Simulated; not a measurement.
# GeHSF: results and run times by method

GeHSF (SMILES [F][Ge][SH]) has 4 atoms, and is taken here as neutral and with spin multiplicity 3, which need not be its ground state. A run at the ωB97/def2-SVP level (69 basis functions) took 10 s, on 4 threads of an Arm Neoverse V1. Every run below took under a minute.

Neighbour distances: Ge–S 2.24 Å, Ge–F 1.76 Å, S–H 1.34 Å. Single points, computed with an electronic-structure code. Each one ran with 4 threads of an Arm Neoverse V1.
- BLYP-D3(BJ) (aug-cc-pVDZ, 95 functions; restricted open-shell; also forces): 3.9 s; energy −2575.64378 hartree, dipole 2.49 D
- ωB97 (def2-SVP, 69 functions; unrestricted): 10 s; energy −2575.24521 hartree

No cost ratio is given, since the runs differ in settings.

The ωB97/def2-SVP run was launched with `dft run in.yaml --threads 4 --pin off --events-out ev --progress --plain --max-ram 10444MiB`.

Times are wall-clock times, each measured once on a shared host, where other jobs can slow it. The times of the program are those of a development build of December 2026. Unless noted, its times include a search for a lower state from other starts. The results hold for the settings shown, and need not be converged.
